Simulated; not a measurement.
H2O2Br at 12 levels of theory: results, times and hardware

H2O2Br has 5 atoms, and is taken here as neutral and with spin multiplicity 2. A run at the CCSD(T)/def2-TZVPP level (138 basis functions) finished in 53 s, on 4 threads of a virtual AMD Turin. Every run below took under a minute.

Neighbour distances: O–O 1.42 Å, O–H 0.97 Å. No bond of normal length joins H2O2 and Br, which come within 2.58 Å. Single points, computed with an electronic-structure code. Settings: unrestricted. Each one ran with 4 threads of a virtual AMD Turin.

Method     Basis                       Energy (hartree)  Correlation energy (hartree)  Wall time  Notes
LDA        def2-TZVPP (138 functions)  −2721.09834       –                             1.9 s
PBE-D4     def2-TZVPP (138 functions)  −2725.20614       –                             2.7 s
B97M-V     def2-TZVPP (138 functions)  −2725.22758       –                             7.0 s
r²SCAN-D4  def2-TZVPP (138 functions)  −2725.65080       –                             4.6 s
HF         STO-3G (30 functions)       −2693.39658       –                             0.66 s
B3LYP-D4   def2-TZVPP (138 functions)  −2725.77397       –                             3.4 s
PBE0-D4    def2-TZVPP (138 functions)  −2725.28125       –                             3.4 s
ωB97M-V    def2-TZVPP (138 functions)  −2725.54706       –                             12 s
PBE-QIDH   def2-TZVPP (138 functions)  −2724.94109       –                             4.9 s      11 frozen orbitals
MP2        def2-QZVPP (263 functions)  −2724.39873       −1.10479                      25 s       11 frozen orbitals
RPA@PBE    def2-TZVPP (138 functions)  −2724.34488       −1.16414                      5.5 s      11 frozen orbitals
CCSD(T)    def2-TZVPP (138 functions)  −2724.03036       −0.79270                      53 s       11 frozen orbitals

No ratio to PBE-D4/def2-TZVPP is drawn for the higher levels, because of different settings or searches for a lower state.

The CCSD(T)/def2-TZVPP run was launched with:
    dft run in.yaml --threads 4 --pin off --events-out ev --progress --plain --max-ram 9574MiB

Each time is the wall time of a single run on a host shared with other jobs, which makes it rough. The program was a development build of December 2026, and later builds may differ in speed. Unless noted, its times include a search for a lower state from other starts. The results hold for the settings shown, and need not be converged.
